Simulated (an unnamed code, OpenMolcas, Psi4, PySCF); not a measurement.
# How long does CCSD(T) take for InF?

InF (SMILES [F][In]) has 2 atoms, and is taken here as neutral and with spin multiplicity 1. A run at the CCSD(T)/def2-TZVPP level (81 basis functions) took 6.6 s in the unnamed code, on 1 thread of an Arm Neoverse V1.

Neighbour distances: In–F 1.99 Å. Single points, computed with the unnamed code.

| Method | Basis | Energy (hartree) | Correlation energy (hartree) | HOMO–LUMO gap (eV) | Wall time | Hardware | Notes |
| --- | --- | --- | --- | --- | --- | --- | --- |
| PBE | def2-TZVPP (81 functions) | −289.99894 | – | 4.25 | 3.6 s | 1 thread, Arm Neoverse V1 | core potential |
| revPBE | def2-TZVPP (81 functions) | −290.10837 | – | 4.24 | 3.6 s | 1 thread, Arm Neoverse V1 | core potential |
| r²SCAN | def2-TZVPP (81 functions) | −290.11438 | – | 4.72 | 6.9 s | 1 thread, Arm Neoverse V1 | core potential |
| HF | def2-TZVPP (81 functions) | −288.75595 | – | 10.10 | 2.0 s | 1 thread, Arm Neoverse V1 | core potential |
| HSE06 | def2-TZVPP (81 functions) | −289.98389 | – | 5.20 | 4.2 s | 1 thread, Arm Neoverse V1 | core potential |
| PBE0 | def2-TZVPP (81 functions) | −289.98906 | – | 5.95 | 3.9 s | 1 thread, Arm Neoverse V1 | core potential |
| ωB97M-V | def2-TZVPP (81 functions) | −290.01009 | – | 9.54 | 25 s | 1 thread, Arm Neoverse V1 | core potential |
| B2PLYP | def2-TZVPP (81 functions) | −289.82536 | – | – | 5.1 s | 1 thread, Arm Neoverse V1 | 5 frozen orbitals; core potential |
| MP2 | def2-TZVPP (81 functions) | −289.27889 | −0.52294 | – | 2.2 s | 1 thread, Arm Neoverse V1 | 5 frozen orbitals; core potential |
| RPA@PBE | def2-TZVPP (81 functions) | −289.46537 | −0.74433 | – | 6.6 s | 1 thread, Arm Neoverse V1 | 5 frozen orbitals; core potential |
| CCSD(T) | def2-TZVPP (81 functions) | −289.28608 | −0.53013 | – | 6.6 s | 1 thread, Arm Neoverse V1 | 5 frozen orbitals; core potential |
| CCSDT | STO-3G (32 functions) | −5780.94819 | −0.07110 | – | 0.64 s | 1 thread, Arm Neoverse V2 | 19 frozen orbitals |
| CCSDT(Q) | STO-3G (32 functions) | −5780.95116 | −0.07407 | – | 0.86 s | 1 thread, Arm Neoverse V2 | 19 frozen orbitals |
| CCSDTQ | STO-3G (32 functions) | −5780.94955 | −0.07246 | – | 15 s | 1 thread, Arm Neoverse V2 | 19 frozen orbitals |
| full CI | STO-3G (32 functions) | −5780.94949 | – | – | 0.82 s | 1 thread, Arm Neoverse V2 | 19 frozen orbitals |

On like hardware and at like settings, ωB97M-V/def2-TZVPP took about 6.8 times as long as PBE/def2-TZVPP, B2PLYP/def2-TZVPP about 1.4 times and MP2/def2-TZVPP about 0.62 times. A ratio under one can come from fewer iterations or a quieter host. No ratio to PBE/def2-TZVPP is drawn for some of the others, because of different hardware or settings or searches for a lower state. MP2/def2-TZVPP gives 99 % of the correlation energy of CCSD(T)/def2-TZVPP.

The geometry is the same as above. Single points, computed with Psi4 1.11. Settings: def2-TZVPP (81 functions); core potential.

| Method | Energy (hartree) | Correlation energy (hartree) | HOMO–LUMO gap (eV) | Dipole (D) | Hardware | Notes |
| --- | --- | --- | --- | --- | --- | --- |
| PBE | −289.99894 | – | 4.25 | 3.02 | 1 thread, Intel Xeon at 2.5 GHz (Skylake/Cascade Lake) |  |
| r²SCAN | −290.11456 | – | 4.72 | 3.04 | 1 thread, Intel Xeon at 2.5 GHz (Skylake/Cascade Lake) |  |
| HF | −288.75595 | – | 10.10 | 3.28 | 1 thread, Intel Xeon at 2.5 GHz (Skylake/Cascade Lake) |  |
| ωB97M-V | −290.01012 | – | 9.54 | 3.16 | 1 thread, Intel Xeon at 2.5 GHz (Skylake/Cascade Lake) |  |
| B2PLYP | −289.82537 | – | – | – | 1 thread, Intel Xeon at 2.5 GHz (Skylake/Cascade Lake) | 5 frozen orbitals; density fitting for correlation |
| MP2 | −289.27889 | −0.52294 | – | – | 1 thread, Intel Xeon at 2.5 GHz (Skylake/Cascade Lake) | 5 frozen orbitals |
| MP3 | −289.26191 | −0.50596 | – | – | 1 thread, Intel Xeon at 2.5 GHz (Skylake/Cascade Lake) | 5 frozen orbitals |
| CCSD(T) | −289.28608 | −0.53013 | – | – | 1 thread, Intel Xeon Platinum 8259CL (Cascade Lake) | 5 frozen orbitals |

MP2 gives 99 % of the correlation energy of CCSD(T).

The geometry is the same as above. Single points, computed with PySCF 2.14.0. Settings: STO-6G (32 functions). Hardware for each run: 1 thread of an Arm Neoverse V1.

| Method | Energy (hartree) | Correlation energy (hartree) | HOMO–LUMO gap (eV) | Dipole (D) | Notes |
| --- | --- | --- | --- | --- | --- |
| PBE | −5813.36986 | – | 2.74 | 0.27 |  |
| r²SCAN | −5814.20147 | – | 3.38 | 0.08 |  |
| B3LYP | −5814.02107 | – | 4.69 | 0.05 |  |
| B2PLYP | −5813.42169 | – | – | – | 19 frozen orbitals |
| MP2 | −5811.61577 | −0.04902 | – | – | 19 frozen orbitals |
| CISD | −5811.62947 | −0.06271 | – | – | 19 frozen orbitals |
| CCSD(T) | −5811.63806 | −0.07130 | – | – | 19 frozen orbitals |
| CCSDT(Q) | −5811.64079 | −0.07404 | – | – | 19 frozen orbitals |

CCSDT(Q) lies 2.73 millihartree below CCSD(T).

The geometry is the same as above. Single points, computed with OpenMolcas 26.06. Settings: def2-TZVPP (81 functions); core potential. Hardware for each run: 1 thread of an Arm Neoverse V1.

| Method | Energy (hartree) | Correlation energy (hartree) | HOMO–LUMO gap (eV) | Dipole (D) | Notes |
| --- | --- | --- | --- | --- | --- |
| PBE | −289.99894 | – | 4.25 | 3.02 | also forces |
| r²SCAN | −290.11429 | – | 4.72 | 3.04 | also forces |
| HF | −288.75595 | – | 10.10 | 3.28 | also forces |
| PBE0 | −289.98906 | – | 5.95 | 3.20 | also forces |
| B2PLYP | −289.82536 | – | – | – | 5 frozen orbitals |
| MP2 | −289.27889 | −0.52294 | – | – | 5 frozen orbitals |
| CCSD(T) | −289.28608 | −0.53013 | – | – | 5 frozen orbitals |

MP2 gives 99 % of the correlation energy of CCSD(T).

The CCSD(T)/def2-TZVPP (unnamed code) run was launched with `dft run molecule.yaml --threads 1 --pin off --max-ram 3480MiB --events-out events.jsonl --progress --plain --runs-dir runs`.

Each time is the wall time of a single run on a host shared with other jobs, which makes it rough. The unnamed code was a development build of December 2026, and later builds may differ in speed. Unless noted, its times include a search for a lower state from other starts. The results hold for the settings shown, and need not be converged.
